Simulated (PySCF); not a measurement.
# How long does B3LYP take for C10H18N3O2?

C10H18N3O2 (SMILES CCOC(=O)C[n+]1ccn(CCCN)c1) has 33 atoms, and is taken here with a charge of +1 and with spin multiplicity 1. An NMR calculation at the B3LYP/pcSseg-1 level (345 basis functions) finished in 3.0 min in PySCF, on 1 thread of an Intel Xeon Platinum 8375C (Ice Lake). Every run below took under ten minutes.

Neighbour distances include: C–O 1.20 to 1.44 Å, C–N 1.33 to 1.46 Å, C–C 1.36 to 1.55 Å, N–H 1.01 to 1.02 Å. NMR calculations, computed with PySCF 2.14.0 (with in-house routines). Settings: pcSseg-1 (345 functions); density fitting. Each run used 1 thread of an Intel Xeon Platinum 8375C (Ice Lake).

| Method | Mean C shielding (ppm) | Mean H shielding (ppm) | HOMO–LUMO gap (eV) | Wall time |
| --- | --- | --- | --- | --- |
| PBE | 98.8 | 27.96 | 4.07 | 7.0 min |
| B3LYP | 96.4 | 28.16 | 5.92 | 3.0 min |
| PBE0 | 102.4 | 28.04 | 6.38 | 2.9 min |

No ratio to PBE is drawn for B3LYP or PBE0, because of possibly different loads on the hosts. A busy host probably lengthened the run of PBE.

Times are wall-clock times, each measured once on a host shared with other jobs, which makes it rough. Results belong to these settings; their convergence is not shown here.
